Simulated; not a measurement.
# The cost of calculations on C4H2ClF3N2

C4H2ClF3N2 (SMILES FC(F)(F)c1nc[nH]c1Cl) has 12 atoms, and is taken here as neutral and with spin multiplicity 1. A run at the CCSD(T)/def2-SVP level (154 basis functions) needed 3.2 min, on 2 threads of an Intel Xeon at 2.5 GHz (Skylake/Cascade Lake). Every run below took under five minutes.

Neighbour distances include: C–Cl 1.71 Å, C–F 1.34 to 1.36 Å, C–N 1.32 to 1.38 Å, C–C 1.39 to 1.50 Å. Single points, run with an electronic-structure code. Hardware for each run: 2 threads of an Intel Xeon at 2.5 GHz (Skylake/Cascade Lake).

| Method | Basis | Energy (hartree) | Correlation energy (hartree) | Wall time | Notes |
| --- | --- | --- | --- | --- | --- |
| MP2 | def2-TZVPP (349 functions) | −1021.53551 | −1.95493 | 54 s | 14 frozen orbitals |
| CCSD(T) | def2-SVP (154 functions) | −1020.35951 | −1.60652 | 3.2 min | 14 frozen orbitals |

No cost ratio is given, since the runs differ in settings.

Another geometry was used too. Neighbour distances include: C–Cl 1.70 Å, C–F 1.33 to 1.35 Å, C–N 1.30 to 1.36 Å, C–C 1.38 to 1.49 Å. Single point, run with an electronic-structure code. Settings: def2-SVP (154 functions); no search from other starts. r²SCAN-D4 took 7.5 s on 2 threads of an Intel Xeon at 2.5 GHz (Skylake/Cascade Lake). Result: energy −1022.00499 hartree, HOMO–LUMO gap 5.35 eV.

The CCSD(T)/def2-SVP run was launched with `dft run input.yaml --threads 2 --pin off --max-ram 5220MiB --events-out events.jsonl --progress --plain --runs-dir runs`.

Each time is the wall time of a single run on a shared host, where other jobs can slow it. The times of the program are those of a development build of December 2026. Unless noted, its times include a search for a lower state from other starts. Results belong to these settings; their convergence is not shown here.
